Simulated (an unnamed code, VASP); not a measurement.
# TbTlO2 at 2 levels of theory: results, times and hardware

The system is a crystal of composition TbTlO2. A run at the r²SCAN level (4 atoms, 18×18×6 k mesh) finished in 18 min in VASP, with 1 MPI rank on an Intel Xeon Platinum 8375C (Ice Lake).

Starting cell: 4 atoms, space group P-6m2, edges of 4.300, 4.300 and 5.793 Å, angles of 90°, 90° and 120°, 23.19 Å³ per atom. Relaxation of cell and atoms, computed with the unnamed code. Settings: plane waves to 690 eV with PAW (another set); a 6×6×4 k mesh; no spin polarisation; PBE. Result: relaxed volume 18.59 Å³/atom, no gap.

Another cell: 4 atoms, space group P-6m2, edges of 3.407, 3.407 and 7.406 Å, angles of 90°, 90° and 120°, 18.62 Å³ per atom. Single point with forces and stress, run with VASP 6.6.1. Settings: plane waves to 660 eV with PAW (O, Tb_3, Tl_d); an 18×18×6 k mesh; no spin polarisation. r²SCAN took 18 min with 1 MPI rank on an Intel Xeon Platinum 8375C (Ice Lake). Result: no gap, pressure −2.1 GPa, largest force 0.052 eV/Å.

The time of r²SCAN includes a first step with PBE, which took 4.4 min.

Each step of the r²SCAN run was launched with `mpirun -np 1 vasp_std > vasp.out`.

Each time is the wall time of a single run on a host shared with other jobs, which makes it rough. The unnamed code was a development build of December 2026. Results belong to these settings; their convergence is not shown here.
